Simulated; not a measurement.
# LiGeNH4: results and run times by method

LiGeNH4 has 7 atoms, and is taken here as neutral and with spin multiplicity 1. A run at the CCSD(T)/def2-TZVPP level (154 basis functions) needed 29 s, on 2 threads of an Arm Neoverse V1. Every run below took under a minute.

Neighbour distances include: Ge–N 2.04 Å, Li–Ge 2.42 Å, Li–N 1.88 Å, Ge–H 1.65 Å. Single points, run with an electronic-structure code. Settings: def2-TZVPP (154 functions). Hardware for each run: 2 threads of an Arm Neoverse V1.

| Method | Energy (hartree) | Correlation energy (hartree) | HOMO–LUMO gap (eV) | Wall time | Notes |
| --- | --- | --- | --- | --- | --- |
| PBE-D4 | −2141.33438 | – | – | 1.9 s |  |
| r²SCAN-D4 | −2141.69427 | – | – | 4.3 s |  |
| B3LYP-D4 | −2141.80919 | – | – | 2.3 s |  |
| PBE0-D4 | −2141.39432 | – | 4.70 | 2.5 s |  |
| ωB97M-V | −2141.58567 | – | – | 8.5 s |  |
| CCSD(T) | −2140.21482 | −0.57229 | – | 29 s | 10 frozen orbitals |

At the same numerical settings on the same kind of machine, r²SCAN-D4 took about 2.2 times as long as PBE-D4, ωB97M-V about 4.5 times and CCSD(T) about 15 times.

The CCSD(T) run was launched with `dft run in.yaml --threads 2 --pin off --events-out ev --progress --plain --max-ram 4352MiB`.

Each time is the wall time of a single run on a shared host, where other jobs can slow it. The program was a development build of December 2026, and later builds may differ in speed. Unless noted, its times include a search for a lower state from other starts. The results hold for the settings shown, and need not be converged.
